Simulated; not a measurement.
# How long does CCSD(T) take for C2H4BO?

C2H4BO has 8 atoms, and is taken here with a charge of +1 and with spin multiplicity 1. A run at the CCSD(T)/def2-TZVPP level (180 basis functions) finished in 45 s, on 2 threads of an Arm Neoverse V1. Every run below took under a minute.

Neighbour distances: C–O 1.28 Å, B–C 1.39 to 1.48 Å, O–H 0.97 Å, C–H 1.09 to 1.10 Å. Single points, computed with an electronic-structure code. Settings: def2-TZVPP (180 functions). Each run used 2 threads of an Arm Neoverse V1.
- PBE-D4: 1.8 s; energy −178.17494 hartree
- r²SCAN-D4: 3.5 s; energy −178.29155 hartree
- B3LYP-D4: 2.5 s; energy −178.40833 hartree
- PBE0-D4: 2.4 s; energy −178.17790 hartree, HOMO–LUMO gap 4.09 eV
- ωB97M-V: 7.5 s; energy −178.31360 hartree
- CCSD(T) (4 frozen orbitals): 45 s; energy −178.01285 hartree, correlation energy −0.68236 hartree

At the same numerical settings on the same kind of machine, r²SCAN-D4 took about 1.9 times as long as PBE-D4, ωB97M-V about 4.2 times and CCSD(T) about 25 times.

The CCSD(T) run was launched with `dft run in.yaml --threads 2 --pin off --events-out ev --progress --plain --max-ram 4352MiB`.

Times are wall-clock times, each measured once on a shared host, where other jobs can slow it. The times of the program are those of a development build of December 2026. Unless noted, its times include a search for a lower state from other starts. The results hold for the settings shown, and need not be converged.
